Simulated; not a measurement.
# How long does r²SCAN take for MgHf7O15?

The system is a periodic cell of composition MgHf7O15. A relaxation of cell and atoms at the r²SCAN level (23 atoms, 2×4×4 k mesh) finished in 73 s, on 8 threads of an AMD EPYC 9R45 (Zen 5).

Starting cell: 23 atoms, space group P1, edges of 10.188, 5.151 and 5.276 Å, angles of 90°, 99.6° and 90°, 11.87 Å³ per atom. Relaxations of cell and atoms, run with an electronic-structure code. Settings: a 2×4×4 k mesh; no spin polarisation. Hardware for each run: 8 threads of an AMD EPYC 9R45 (Zen 5).
- PBE (plane waves to 420 eV with PAW (an earlier set)): 50 s; relaxed volume 12.25 Å³/atom, gap 3.38 eV
- PBEsol (plane waves to 420 eV with PAW (an earlier set)): 62 s; relaxed volume 11.87 Å³/atom, gap 3.33 eV
- r²SCAN (plane waves to 500 eV with PAW (an earlier set)): 73 s; relaxed volume 11.96 Å³/atom, gap 3.80 eV

No ratio to PBE is drawn for r²SCAN, since the runs differ in settings.

The r²SCAN run was launched with `dft run input.yaml --threads 8 --pin off --max-ram 24576MiB --backend cpu --events-out ev --progress --plain --runs-dir out`.

Each time is the wall time of a single run on a host shared with other jobs, which makes it rough. The times of the program are those of a development build of December 2026. Gaps are read on the k mesh, which can miss the band edges. The results hold for the settings shown, and need not be converged.
